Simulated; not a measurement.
Timings for Li3Ag: PBE and r²SCAN

The system is a crystal of composition Li3Ag. A relaxation of cell and atoms at the r²SCAN level (4 atoms, 12×12×12 k mesh) finished in 31 s, on 1 thread of an Arm Neoverse V2.

Starting cell: 4 atoms, space group Fm-3m, edges of 4.528 Å, angles of 60°, 16.41 Å³ per atom. Relaxations of cell and atoms, run with an electronic-structure code. Settings: a 12×12×12 k mesh; no spin polarisation. Each one ran with 1 thread of an Arm Neoverse V2.

Method      Basis        Relaxed volume (Å³/atom)  Gap (eV)  Wall time
PBE-D3(BJ)  PAW, 420 eV  15.16                     none      13 s
r²SCAN      PAW, 500 eV  16.71                     none      31 s

No cost ratio is given, since the runs differ in settings.

The r²SCAN run was launched with:
    dft run input.yaml --threads 1 --pin off --max-ram 2560MiB --backend cpu --events-out ev --progress --plain --runs-dir out

Each time is the wall time of a single run on a shared host, where other jobs can slow it. The program was a development build of December 2026, and later builds may differ in speed. Results belong to these settings; their convergence is not shown here.
